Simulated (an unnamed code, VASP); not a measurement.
# Na3ScSb2: PBEsol and r²SCAN

The system is a crystal of composition Na3ScSb2. A relaxation of cell and atoms at the r²SCAN+rVV10 level (6 atoms, 6×6×6 k mesh) needed 2.0 min in the unnamed code, on 2 threads of an AMD EPYC 7R13 (Zen 3).

Starting cell: 6 atoms, space group Immm, edges of 7.274 Å, angles of 139.7°, 134.1° and 62.7°, 29.46 Å³ per atom. Relaxation of cell and atoms, computed with the unnamed code. Settings: plane waves to 500 eV with PAW; a 6×6×6 k mesh; no spin polarisation. r²SCAN+rVV10 took 2.0 min on 2 threads of an AMD EPYC 7R13 (Zen 3). Result: relaxed volume 29.56 Å³/atom, no gap.

Another cell: 12 atoms, edges of 4.884, 8.595 and 17.224 Å, angles of 147.1°, 124.5° and 73.5°, 24.32 Å³ per atom. Single point with forces, stress and fields on a grid, computed with VASP 6.6.1. Settings: plane waves to 500 eV with PAW (Na_pv, Sb, Sc_sv); a 4×4×4 k mesh; no spin polarisation; PBEsol. Result: gap 0.18 eV, pressure 0.1 GPa.

The r²SCAN+rVV10 run was launched with `dft run input.yaml --threads 2 --pin off --max-ram 20275MiB --backend cpu --events-out ev --progress --plain --runs-dir out`.

Each time is the wall time of a single run on a host shared with other jobs, which makes it rough. The times of the unnamed code are those of a development build of December 2026. Gaps are read on the k mesh, which can miss the band edges. The results hold for the settings shown, and need not be converged.
